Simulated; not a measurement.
# CH2FSi: results and run times by method

CH2FSi has 5 atoms, and is taken here with a charge of +1 and with spin multiplicity 1. A run at the CCSD(T)/def2-TZVPP level (132 basis functions) needed 18 s, on 2 threads of an Arm Neoverse V2. Every run below took under a minute.

Neighbour distances: Si–F 1.97 Å, Si–C 1.75 Å, F–H 0.94 Å, C–H 1.09 Å. Single points, run with an electronic-structure code. Settings: def2-TZVPP (132 functions). Hardware for each run: 2 threads of an Arm Neoverse V2.

| Method | Energy (hartree) | Correlation energy (hartree) | HOMO–LUMO gap (eV) | Wall time | Notes |
| --- | --- | --- | --- | --- | --- |
| PBE-D4 | −427.93991 | – | – | 1.6 s |  |
| r²SCAN-D4 | −428.13233 | – | – | 2.4 s |  |
| B3LYP-D4 | −428.26006 | – | – | 1.8 s |  |
| PBE0-D4 | −427.96124 | – | 2.45 | 1.9 s |  |
| ωB97M-V | −428.17713 | – | – | 11 s |  |
| CCSD(T) | −427.55586 | −0.52804 | – | 18 s | 7 frozen orbitals |

At the same numerical settings on the same kind of machine, r²SCAN-D4 took about 1.4 times as long as PBE-D4, ωB97M-V about 6.7 times and CCSD(T) about 11 times.

The CCSD(T) run was launched with `dft run in.yaml --threads 2 --pin off --events-out ev --progress --plain --max-ram 4352MiB`.

Times are wall-clock times, each measured once on a host shared with other jobs, which makes it rough. The times of the program are those of a development build of December 2026. Unless noted, its times include a search for a lower state from other starts. The results hold for the settings shown, and need not be converged.
